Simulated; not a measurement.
# C2H4ClFOSi: results and run times by method

C2H4ClFOSi has 10 atoms, and is taken here with a charge of +1 and with spin multiplicity 2. A run at the BHLYP-D3(BJ)-ATM/cc-pVTZ-DK level (244 basis functions) finished in 7.0 s, on 4 threads of an Arm Neoverse V1. Every run below took under a minute.

Neighbour distances include: C–Cl 1.86 Å, Si–O 1.75 Å, Si–C 2.01 Å, C–F 1.43 Å. The geometry need not be a minimum. Single point, run with an electronic-structure code. Settings: cc-pVTZ-DK (244 functions); unrestricted; no search from other starts. BHLYP-D3(BJ)-ATM took 7.0 s on 4 threads of an Arm Neoverse V1. Result: energy −1005.16550 hartree.

Another geometry was used too. Neighbour distances include: C–Cl 1.36 Å, Si–O 1.72 Å, Si–C 1.78 Å, C–F 1.49 Å. The geometry need not be a minimum. Single point with forces, computed with an electronic-structure code. Settings: cc-pVTZ-DK (244 functions); unrestricted. revPBE-D3(BJ)-ATM took 12 s on 4 threads of an Arm Neoverse V1. Result: energy −1004.90789 hartree.

The BHLYP-D3(BJ)-ATM run was launched with `dft run in.yaml --threads 4 --pin off --events-out ev --progress --plain --max-ram 10444MiB`.

Times are wall-clock times, each measured once on a host shared with other jobs, which makes it rough. The times of the program are those of a development build of December 2026. Unless noted, its times include a search for a lower state from other starts. The results hold for the settings shown, and need not be converged.
